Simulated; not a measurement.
# The cost of calculations on PdSb

The system is a crystal of composition PdSb. A run at the r²SCAN level (2 atoms, 12×12×12 k mesh) needed 13 s, on 2 threads of an Arm Neoverse V1. Every run below took under a minute.

Cell: 2 atoms, space group F-43m, edges of 4.255 Å, angles of 60°, 27.23 Å³ per atom. Single points with forces, stress and populations, computed with an electronic-structure code. Settings: a 12×12×12 k mesh; no spin polarisation. Each run used 2 threads of an Arm Neoverse V1.

| Method | Basis | Gap (eV) | Pressure (GPa) | Wall time | Notes |
| --- | --- | --- | --- | --- | --- |
| LDA | PAW, 420 eV | none | −5.6 | 4.9 s |  |
| PBEsol | PAW, 420 eV | none | −3.5 | 4.4 s |  |
| r²SCAN | PAW, 500 eV | none | −2.1 | 13 s | also fields on a grid |

No ratio to LDA is drawn for r²SCAN, since the runs differ in settings.

The r²SCAN run was launched with `dft run input.yaml --threads 2 --pin off --max-ram 2662MiB --backend cpu --events-out ev --progress --plain --runs-dir out`.

Each time is the wall time of a single run on a host shared with other jobs, which makes it rough. The program was a development build of December 2026, and later builds may differ in speed. Results belong to these settings; their convergence is not shown here.
